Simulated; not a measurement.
# Timings for Si2H2OClF: HF and r²SCAN

Si2H2OClF (SMILES O=[Si](F)[SiH2]Cl) has 7 atoms, and is taken here as neutral and with spin multiplicity 1. A run at the r²SCAN-D4/def2-SVP level (92 basis functions) needed 1.2 s, on 1 thread of an Intel Xeon 6975P-C (Granite Rapids).

Neighbour distances include: Si–Cl 2.02 Å, Si–Si 2.29 Å, Si–F 1.61 Å, Si–O 1.50 Å. Single points, computed with an electronic-structure code. Each one ran with 1 thread of an Intel Xeon 6975P-C (Granite Rapids).
- r²SCAN-D4 (def2-SVP, 92 functions; no search from other starts): 1.2 s; energy −1214.92649 hartree, HOMO–LUMO gap 4.31 eV
- HF (STO-3G, 39 functions): 0.18 s; energy −1198.84035 hartree

No ratio is drawn from the two times, since the runs differ in settings.

The r²SCAN-D4/def2-SVP run was launched with `dft run input.yaml --threads 1 --pin off --max-ram 2610MiB --events-out events.jsonl --progress --plain --runs-dir runs`.

Each time is the wall time of a single run on a shared host, where other jobs can slow it. The program was a development build of December 2026, and later builds may differ in speed. Unless noted, its times include a search for a lower state from other starts. Results belong to these settings; their convergence is not shown here.
